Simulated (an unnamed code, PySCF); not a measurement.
# The cost of calculations on C3H9BN2O

C3H9BN2O (SMILES CCN(BN)C=O) has 16 atoms, and is taken here as neutral and with spin multiplicity 1. A run at the CCSD(T)/def2-SVP level (143 basis functions) needed 33 s in the unnamed code, on 4 threads of an Arm Neoverse V1.

Neighbour distances include: C–O 1.22 Å, C–N 1.39 to 1.47 Å, C–C 1.53 Å, B–N 1.41 to 1.45 Å. Single points, computed with the unnamed code. Each one ran with 4 threads of an Arm Neoverse V1.

| Method | Basis | Energy (hartree) | Correlation energy (hartree) | Wall time | Notes |
| --- | --- | --- | --- | --- | --- |
| MP2 | def2-TZVPP (343 functions) | −328.77112 | −1.25977 | 9.3 s | 7 frozen orbitals |
| CCSD(T) | def2-SVP (143 functions) | −328.25373 | −1.11473 | 33 s | 7 frozen orbitals |

No ratio is drawn from the two times, since the runs differ in settings.

Another geometry was used too. Neighbour distances include: C–O 1.21 Å, C–N 1.35 to 1.45 Å, C–C 1.53 Å, B–N 1.38 to 1.46 Å. NMR calculation with field gradients and fields on a grid, run with PySCF 2.14.0 (with in-house routines). Settings: pcSseg-1 (164 functions); density fitting; PBE0. Result: mean C shielding 105.4 ppm, mean H shielding 27.96 ppm, HOMO–LUMO gap 7.23 eV.

Another geometry was used too. Neighbour distances include: C–O 1.21 Å, C–N 1.35 to 1.46 Å, C–C 1.53 Å, B–N 1.39 to 1.44 Å. Single point, run with the unnamed code. Settings: def2-SVP (143 functions); no search from other starts. r²SCAN-D4 took 1.9 s on 4 threads of an Arm Neoverse V1. Result: energy −328.97104 hartree.

The CCSD(T)/def2-SVP run was launched with `dft run input.yaml --threads 4 --pin off --max-ram 7830MiB --events-out events.jsonl --progress --plain --runs-dir runs`.

Times are wall-clock times, each measured once on a host shared with other jobs, which makes it rough. The times of the unnamed code are those of a development build of December 2026. Unless noted, its times include a search for a lower state from other starts. Results belong to these settings; their convergence is not shown here.
